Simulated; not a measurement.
# How long does r²SCAN take for Hf7Cl?

The system is a crystal of composition Hf7Cl. A run at the r²SCAN level (8 atoms, 12×12×2 k mesh) needed 46 s, on 1 thread of an AMD EPYC 9R45 (Zen 5). Every run below took under a minute.

Cell: 8 atoms, space group P-6m2, edges of 3.216, 3.216 and 19.304 Å, angles of 90°, 90° and 120°, 21.61 Å³ per atom. Single points with forces and stress, computed with an electronic-structure code. Settings: no spin polarisation. Hardware for each run: 1 thread of an AMD EPYC 9R45 (Zen 5).

| Method | Basis | k mesh | Gap (eV) | Pressure (GPa) | Largest force (eV/Å) | Wall time |
| --- | --- | --- | --- | --- | --- | --- |
| PBE | PAW, 420 eV | 6×6×1 | none | −0.3 | 0.047 | 4.6 s |
| r²SCAN | PAW, 500 eV | 12×12×2 | none | −1.1 | 0.069 | 46 s |

No ratio is drawn from the two times, since the runs differ in settings.

The r²SCAN run was launched with `dft run input.yaml --threads 1 --pin off --max-ram 2560MiB --backend cpu --events-out ev --progress --plain --runs-dir out`.

Each time is the wall time of a single run on a shared host, where other jobs can slow it. The times of the program are those of a development build of December 2026. Results belong to these settings; their convergence is not shown here.
